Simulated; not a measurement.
# Timings for LiSi2H4F: HF and r²SCAN

LiSi2H4F has 8 atoms, and is taken here as neutral and with spin multiplicity 1. A run at the r²SCAN-D4/def2-SVP level (79 basis functions) finished in 5.4 s, on 1 thread of an Intel Xeon at 2.5 GHz (Skylake/Cascade Lake).

Neighbour distances include: Si–Si 2.26 Å, Si–F 1.76 Å, Li–F 1.82 Å, Si–H 1.47 to 1.50 Å. Single points, run with an electronic-structure code. Each one ran with 1 thread of an Intel Xeon at 2.5 GHz (Skylake/Cascade Lake).

| Method | Basis | Energy (hartree) | Wall time | Notes |
| --- | --- | --- | --- | --- |
| r²SCAN-D4 | def2-SVP (79 functions) | −688.33678 | 5.4 s | no search from other starts |
| HF | STO-3G (32 functions) | −678.83761 | 0.90 s |  |

No cost ratio is given, since the runs differ in settings.

The r²SCAN-D4/def2-SVP run was launched with `dft run input.yaml --threads 1 --pin off --max-ram 2610MiB --events-out events.jsonl --progress --plain --runs-dir runs`.

Each time is the wall time of a single run on a shared host, where other jobs can slow it. The times of the program are those of a development build of December 2026. Unless noted, its times include a search for a lower state from other starts. Results belong to these settings; their convergence is not shown here.
